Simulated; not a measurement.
# How long does CCSD(T) take for K4H5?

K4H5 has 9 atoms, and is taken here with a charge of −1 and with spin multiplicity 1. A run at the CCSD(T)/def2-TZVPD level (189 basis functions) needed 72 s, on 4 threads of an Arm Neoverse V2, building on an earlier run.

Neighbour distances: K–K 3.76 to 3.78 Å, K–H 2.59 to 2.66 Å. Single points, computed with an electronic-structure code. Settings: no search from other starts. Each one ran with 4 threads of an Arm Neoverse V2.

| Method | Basis | Energy (hartree) | Correlation energy (hartree) | HOMO–LUMO gap (eV) | Wall time | Notes |
| --- | --- | --- | --- | --- | --- | --- |
| LDA | def2-TZVPD (189 functions) | −2395.65221 | – | 2.38 | 1.7 s | started from an earlier run |
| PBE-D4 | def2-TZVPD (189 functions) | −2401.78538 | – | 2.34 | 3.5 s | started from an earlier run |
| r²SCAN-D4 | def2-TZVPD (189 functions) | −2402.51412 | – | 2.90 | 7.0 s | started from an earlier run |
| HF | def2-TZVP (162 functions) | −2399.45391 | – | – | 1.6 s | also forces |
| B3LYP-D4 | def2-TZVPD (189 functions) | −2402.76721 | – | 3.41 | 5.5 s | started from an earlier run |
| HSE06-D4 | def2-TZVPD (189 functions) | −2401.94388 | – | 3.02 | 3.9 s | started from an earlier run |
| PBE0-D4 | def2-TZVPD (189 functions) | −2401.98023 | – | 3.64 | 4.6 s | started from an earlier run |
| RPA@PBE | def2-TZVPD (189 functions) | −2400.70141 | −1.27650 | – | 6.0 s | 20 frozen orbitals; started from an earlier run |
| CCSD(T) | def2-TZVPD (189 functions) | −2400.31032 | −0.85477 | – | 72 s | 20 frozen orbitals; started from an earlier run |

No ratio to PBE-D4/def2-TZVPD is drawn for the higher levels, because of a start from an earlier run.

The CCSD(T)/def2-TZVPD run was launched with `dft run in.yaml --threads 4 --pin off --events-out ev --progress --plain --max-ram 3916MiB`.

Times are wall-clock times, each measured once on a host shared with other jobs, which makes it rough. The times of the program are those of a development build of December 2026. Results belong to these settings; their convergence is not shown here.
